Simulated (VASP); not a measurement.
# How long does PBE0 take for Y3Ge?

The system is a crystal of composition Y3Ge. A run at the PBE0 level (4 atoms, 4×4×4 k mesh) took 78 min in VASP, with 4 MPI ranks on an AMD EPYC 7R43 (Zen 3).

Cell: 4 atoms, space group I4/mmm, edges of 6.105 Å, angles of 136.4°, 136.4° and 63.3°, 26.67 Å³ per atom. Single points with forces and stress, computed with VASP 6.6.1. Settings: no spin polarisation.
- LDA (plane waves to 520 eV with PAW (Ge_d, Y_sv); 5×5×5 mesh): 48 s with 1 MPI rank on an Intel Xeon Platinum 8481C (Sapphire Rapids); no gap, pressure −4.8 GPa
- PBEsol (plane waves to 520 eV with PAW (Ge_d, Y_sv); 5×5×5 mesh): 64 s with 1 MPI rank on an Intel Xeon Platinum 8481C (Sapphire Rapids); no gap, pressure −2.8 GPa
- r²SCAN (plane waves to 520 eV with PAW (Ge_d, Y_sv); 5×5×5 mesh): 6.0 min with 1 MPI rank on an Intel Xeon Platinum 8481C (Sapphire Rapids); no gap, pressure −0.4 GPa
- PBE0 (plane waves to 410 eV with PAW (Ge_d, Y_sv); 4×4×4 mesh): 78 min with 4 MPI ranks on an AMD EPYC 7R43 (Zen 3); no gap, pressure −0.4 GPa

No ratio to LDA is drawn for r²SCAN or PBE0, because of different hardware or settings or possibly different loads on the hosts. The times of r²SCAN and PBE0 include a first step with PBE, which took 72 s and 20 s. A busy host probably lengthened the run of PBE0.

The starting cell is the same as above. Relaxations of cell and atoms, run with VASP 6.6.1. Settings: plane waves to 600 eV with PAW (Ge_d, Y_sv); a 6×6×6 k mesh; no spin polarisation. Hardware for each run: 1 MPI rank on an Intel Xeon 6975P-C (Granite Rapids).
- PBE: 7.4 min; relaxed volume 26.54 Å³/atom, no gap
- r²SCAN: 31 min; relaxed volume 26.50 Å³/atom, no gap

No ratio is drawn from the two times, because of possibly different numbers of steps.

Each step of the PBE0 run was launched with `mpirun -np 4 vasp_std > vasp.out`.

Each time is the wall time of a single run on a host shared with other jobs, which makes it rough. The 4×4×4 mesh is coarse, and a denser one would cost more. Results belong to these settings; their convergence is not shown here.
